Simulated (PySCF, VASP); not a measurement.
# GeHSBr: results and run times by method

The system is GeHSBr in a periodic box. A run at the G₀W₀@PBE0 level (4 atoms, 1×1×1 k mesh) finished in 21 s in PySCF, on 2 threads of an Arm Neoverse N1, building on an earlier run.

Cell: 4 atoms, edges of 11.000, 12.000 and 11.000 Å, angles of 90°. Single points, computed with PySCF 2.14.0. Settings: Gaussian basis def2-svp (all-electron); a 1×1×1 k mesh; no spin polarisation; integrals read from an earlier run. Each run used 2 threads of an Arm Neoverse N1.

| Method | Gap (eV) | Correlation energy (eV/atom) | Wall time | Notes |
| --- | --- | --- | --- | --- |
| RPA@PBE | – | −5.636 | 35 s | 23 frozen bands; time includes a second solve with a finite-size correction |
| G₀W₀@PBE0 | 8.07 | – | 21 s | 23 frozen bands |

No ratio is drawn from the two times, because of a start from an earlier run. The 8.07 eV of G₀W₀@PBE0 is a quasiparticle gap; its starting point has 4.75 eV.

The cell is the same as above. Single points with forces and stress, run with VASP 6.6.1. Settings: a 1×1×1 k mesh; no spin polarisation. Each run used 1 MPI rank on an Intel Xeon 6975P-C (Granite Rapids).

| Method | Basis | Gap (eV) | Largest force (eV/Å) |
| --- | --- | --- | --- |
| PBE | PAW (Br, Ge_d, H, S), 520 eV | 2.98 | 0.411 |
| SCAN | PAW (Br, Ge_d, H_s, S), 400 eV | 3.25 | 0.100 |

The G₀W₀@PBE0 run was launched with `OMP_NUM_THREADS=2 python -u run.py > log`.

Each time is the wall time of a single run on a host shared with other jobs, which makes it rough. Gaps lie between the cell's highest filled and lowest empty level on the k mesh. Results belong to these settings; their convergence is not shown here.
